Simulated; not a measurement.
# Li3MgCPO7: results and run times by method

The system is a periodic cell of composition Li3MgCPO7. A run at the r²SCAN level (26 atoms, 5×4×3 k mesh) needed 2.2 min, on 1 thread of an Arm Neoverse V1.

Cell: 26 atoms, space group P2_1/m, edges of 4.956, 6.470 and 8.392 Å, angles of 90°, 93.1° and 90°, 10.34 Å³ per atom. Single points with forces, stress, populations and field gradients, run with an electronic-structure code. Settings: a 5×4×3 k mesh; no spin polarisation. Hardware for each run: 1 thread of an Arm Neoverse V1.
- PBE (plane waves to 420 eV with PAW): 75 s; gap 5.43 eV, pressure −0.2 GPa, largest force 0.319 eV/Å
- r²SCAN (plane waves to 500 eV with PAW): 2.2 min; gap 6.06 eV, pressure −4.8 GPa, largest force 0.726 eV/Å

No ratio is drawn from the two times, since the runs differ in settings.

The r²SCAN run was launched with `dft run input.yaml --threads 1 --pin off --max-ram 2560MiB --backend cpu --events-out ev --progress --plain --runs-dir out`.

Each time is the wall time of a single run on a host shared with other jobs, which makes it rough. The times of the program are those of a development build of December 2026. Gaps are read on the k mesh, which can miss the band edges. The results hold for the settings shown, and need not be converged.
